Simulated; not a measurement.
# What HF and r²SCAN cost for BGe2H4

BGe2H4 has 7 atoms, and is taken here as neutral and with spin multiplicity 2. A run at the r²SCAN-D4/def2-SVP level (98 basis functions) finished in 4.2 s, on 2 threads of an Arm Neoverse V2. Every run below took under ten seconds.

Neighbour distances: Ge–Ge 2.98 Å, B–Ge 1.94 to 2.02 Å, Ge–H 1.51 to 1.52 Å, B–H 1.17 Å. Single points, run with an electronic-structure code. Settings: unrestricted. Each run used 2 threads of an Arm Neoverse V2.

| Method | Basis | Energy (hartree) | Wall time | Notes |
| --- | --- | --- | --- | --- |
| r²SCAN-D4 | def2-SVP (98 functions) | −4180.60332 | 4.2 s | no search from other starts |
| HF | STO-3G (45 functions) | −4130.12034 | 0.66 s |  |

No cost ratio is given, since the runs differ in settings.

The r²SCAN-D4/def2-SVP run was launched with `dft run input.yaml --threads 2 --pin off --max-ram 4350MiB --events-out events.jsonl --progress --plain --runs-dir runs`.

Times are wall-clock times, each measured once on a shared host, where other jobs can slow it. The program was a development build of December 2026, and later builds may differ in speed. Unless noted, its times include a search for a lower state from other starts. The results hold for the settings shown, and need not be converged.
